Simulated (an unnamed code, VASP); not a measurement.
# TiAg at 4 levels of theory: results, times and hardware

The system is a crystal of composition TiAg. A run at the HSE06 level (4 atoms, 5×5×2 k mesh) needed 14 s in the unnamed code, on 8 threads of an Arm Neoverse N1.

Cell: 4 atoms, space group P4/nmm, edges of 2.904, 2.904 and 8.133 Å, angles of 90°, 17.14 Å³ per atom. Single points with forces and stress, run with the unnamed code. Settings: no spin polarisation.

| Method | Basis | k mesh | Gap (eV) | Pressure (GPa) | Largest force (eV/Å) | Wall time | Hardware |
| --- | --- | --- | --- | --- | --- | --- | --- |
| PBE | PAW, 420 eV | 6×6×2 | none | 2.5 | 0.091 | 2.6 s | 1 thread, Arm Neoverse V1 |
| r²SCAN | PAW, 500 eV | 6×6×2 | none | 0.2 | 0.125 | 6.0 s | 1 thread, virtual AMD Turin (Zen 5) |
| HSE06 | PAW, 420 eV | 5×5×2 | none | −0.1 | 0.436 | 14 s | 8 threads, Arm Neoverse N1 |

No ratio to PBE is drawn for r²SCAN or HSE06, since the runs differ in hardware and settings.

The starting cell is the same as above. Relaxations of cell and atoms, computed with VASP 6.6.1. Settings: no spin polarisation.

| Method | Basis | k mesh | Relaxed volume (Å³/atom) | Gap (eV) |
| --- | --- | --- | --- | --- |
| PBEsol | PAW (Ag, Ti_sv), 500 eV | 12×12×5 | 16.59 | none |
| r²SCAN | PAW (Ag, Ti_sv), 600 eV | 7×7×3 | 17.17 | none |

The HSE06 run was launched with `dft run input.yaml --threads 8 --pin off --max-ram 65536MiB --backend cpu --events-out ev --progress --plain --runs-dir out`.

Times are wall-clock times, each measured once, in some cases on a host shared with other jobs. The unnamed code was a development build of December 2026, and later builds may differ in speed. Results belong to these settings; their convergence is not shown here.
